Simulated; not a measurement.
# Rb15KCl16: results and run times by method

The system is a periodic cell of composition Rb15KCl16. A run at the HSE06 level (64 atoms, 1×1×1 k mesh) needed 30 s, on one NVIDIA GB300 GPU and 8 threads of an Arm Neoverse V2. Every run below took under a minute.

Cell: 64 atoms, edges of 13.054 Å, angles of 90°, 34.76 Å³ per atom. Single point with forces, populations and analysis of states, run with an electronic-structure code. Settings: plane waves to 420 eV with PAW; a 1×1×1 k mesh; no spin polarisation. HSE06 took 30 s on one NVIDIA GB300 GPU and 8 threads of an Arm Neoverse V2. Result: gap 6.36 eV, largest force 0.020 eV/Å.

Starting cell: 64 atoms, space group P1, edges of 13.057 Å, angles of 90°, 34.78 Å³ per atom. Relaxation of the atoms and part of the cell, run with an electronic-structure code. Further output: populations. Settings: plane waves to 420 eV with PAW; a 1×1×1 shifted k mesh; no spin polarisation; symmetry off. PBEsol took 7.8 s on one NVIDIA GB300 GPU and 8 threads of an Arm Neoverse V2. Result: relaxed volume 34.76 Å³/atom, gap 5.33 eV.

The HSE06 run was launched with `dft run in.yaml --threads 8 --pin off --max-ram 118750MiB --runs-dir r --events-out ev --progress --plain --backend cuda --devices 0,`.

Times are wall-clock times, each measured once on a shared host, where other jobs can slow it. Other jobs may have used the GPU too. The program was a development build of December 2026, and later builds may differ in speed. Gaps are read on the k mesh, which can miss the band edges. The results hold for the settings shown, and need not be converged.
